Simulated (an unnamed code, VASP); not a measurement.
# The cost of calculations on BaCa3O4

The system is a crystal of composition BaCa3O4. A relaxation of cell and atoms at the r²SCAN level (8 atoms, 5×5×5 k mesh) finished in 13 min in VASP, with 1 MPI rank on an Intel Xeon.

Starting cell: 8 atoms, space group Pm-3m, edges of 5.108 Å, angles of 90°, 16.66 Å³ per atom. Relaxation of cell and atoms, run with VASP 6.6.1. Settings: plane waves to 660 eV with PAW (Ba_sv, Ca_sv, O); a 5×5×5 k mesh; no spin polarisation. r²SCAN took 13 min with 1 MPI rank on an Intel Xeon. Result: relaxed volume 16.33 Å³/atom, gap 2.74 eV.

The time of r²SCAN includes a first relaxation with PBE, which took 2.6 min.

The cell is the same as at the start above. Single point with forces and stress, run with the unnamed code. Settings: plane waves to 420 eV with PAW; a 5×5×5 k mesh; no spin polarisation. PBE result: gap 2.42 eV, pressure −1.4 GPa.

Each step of the r²SCAN run was launched with `mpirun -np 1 vasp_std > vasp.out`.

Times are wall-clock times, each measured once on a host shared with other jobs, which makes it rough. The unnamed code was a development build of December 2026. Gaps are read on the k mesh, which can miss the band edges. The results hold for the settings shown, and need not be converged.
